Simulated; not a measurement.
The cost of calculations on Li2Al2

Li2Al2 has 4 atoms, and is taken here with a charge of +1 and with spin multiplicity 2. A run at the CCSD(T)/def2-TZVPP level (122 basis functions) needed 12 s, on 4 threads of an Arm Neoverse V1, building on an earlier run.

Neighbour distances: Al–Al 2.61 Å, Li–Al 2.68 Å. Single points, computed with an electronic-structure code. Settings: unrestricted; no search from other starts; started from an earlier run. Hardware for each run: 4 threads of an Arm Neoverse V1.

Method      Basis                       Energy (hartree)  Correlation energy (hartree)  Wall time  Notes
PBE-D4      def2-TZVP (102 functions)   −499.36094        –                             16 s       also forces
r²SCAN-D4   def2-TZVP (102 functions)   −499.60474        –                             24 s
HSE06-D4    def2-TZVP (102 functions)   −499.39802        –                             3.4 s
PBE0-D4     def2-TZVP (102 functions)   −499.41125        –                             11 s
r²SCAN0-D4  def2-TZVP (102 functions)   −499.59496        –                             38 s
CCSD(T)     def2-TZVPP (122 functions)  −498.76562        −0.21715                      12 s       10 frozen orbitals

No ratio to PBE-D4/def2-TZVP is drawn for the higher levels, since the runs differ in settings. ⟨S²⟩ of the unrestricted determinant reaches 1.17, against 0.75 for a pure spin state. The T1 diagnostic reaches 0.084, so coupled cluster is less dependable here than usual.

The CCSD(T)/def2-TZVPP run was launched with:
    dft run in.yaml --threads 4 --pin off --events-out ev --progress --plain --max-ram 3916MiB

Times are wall-clock times, each measured once on a shared host, where other jobs can slow it. The times of the program are those of a development build of December 2026. The results hold for the settings shown, and need not be converged.
